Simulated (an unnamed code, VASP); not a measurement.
# The cost of calculations on HgC2N2S2

The system is a periodic cell of composition HgC2N2S2. A run at the r²SCAN level (7 atoms, 6×4×4 k mesh) finished in 11 min in VASP, with 1 MPI rank on an Intel Xeon.

Cell: 7 atoms, edges of 4.090, 5.889 and 6.559 Å, angles of 94°, 90° and 110.3°, 21.11 Å³ per atom. Single point with forces and stress, run with VASP 6.6.1. Settings: plane waves to 660 eV with PAW (C, Hg, N, S); a 6×4×4 k mesh; no spin polarisation. r²SCAN took 11 min with 1 MPI rank on an Intel Xeon. Result: gap 2.42 eV, pressure −1.9 GPa, largest force 0.795 eV/Å.

The forces show that the atoms are well away from equilibrium. The time of r²SCAN includes a first step with PBE, which took 3.7 min.

Another cell: 7 atoms, edges of 4.118, 5.929 and 6.603 Å, angles of 94°, 90° and 110.3°, 21.54 Å³ per atom. Single point with forces, stress and fields on a grid, run with the unnamed code. Settings: plane waves to 420 eV with PAW; an 8×6×4 k mesh; no spin polarisation; PBE. Result: gap 2.04 eV, pressure −1.3 GPa, largest force 1.210 eV/Å.

The forces show that the atoms are well away from equilibrium.

Each step of the r²SCAN run was launched with `mpirun -np 1 vasp_std > vasp.out`.

Times are wall-clock times, each measured once on a shared host, where other jobs can slow it. Gaps are read on the k mesh, which can miss the band edges. Results belong to these settings; their convergence is not shown here.
